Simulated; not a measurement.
# Timings for Be2TeI2: PBE and r²SCAN

The system is a crystal of composition Be2TeI2. A run at the r²SCAN level (10 atoms, 6×6×6 k mesh) finished in 34 s, on 1 thread of an AMD EPYC 9R45 (Zen 5). Every run below took under a minute.

Starting cell: 10 atoms, space group Ibam, edges of 7.513 Å, angles of 126.8°, 85.3° and 118.9°, 28.42 Å³ per atom. Relaxation of cell and atoms, computed with an electronic-structure code. Settings: plane waves to 420 eV with PAW; a 4×4×4 k mesh; no spin polarisation. PBE took 46 s on 1 thread of an AMD EPYC 9R45 (Zen 5). Result: relaxed volume 28.70 Å³/atom, gap 2.38 eV.

Another cell: 10 atoms, space group Ibam, edges of 7.509 Å, angles of 125.5°, 86.5° and 118.7°, 28.80 Å³ per atom. Single point with forces and stress, computed with an electronic-structure code. Settings: plane waves to 500 eV with PAW; a 6×6×6 k mesh; no spin polarisation. r²SCAN took 34 s on 1 thread of an AMD EPYC 9R45 (Zen 5). Result: gap 2.73 eV, pressure −0.3 GPa, largest force 0.018 eV/Å.

The r²SCAN run was launched with `dft run input.yaml --threads 1 --pin off --max-ram 2560MiB --backend cpu --events-out ev --progress --plain --runs-dir out`.

Each time is the wall time of a single run on a shared host, where other jobs can slow it. The program was a development build of December 2026, and later builds may differ in speed. Gaps are read on the k mesh, which can miss the band edges. The results hold for the settings shown, and need not be converged.
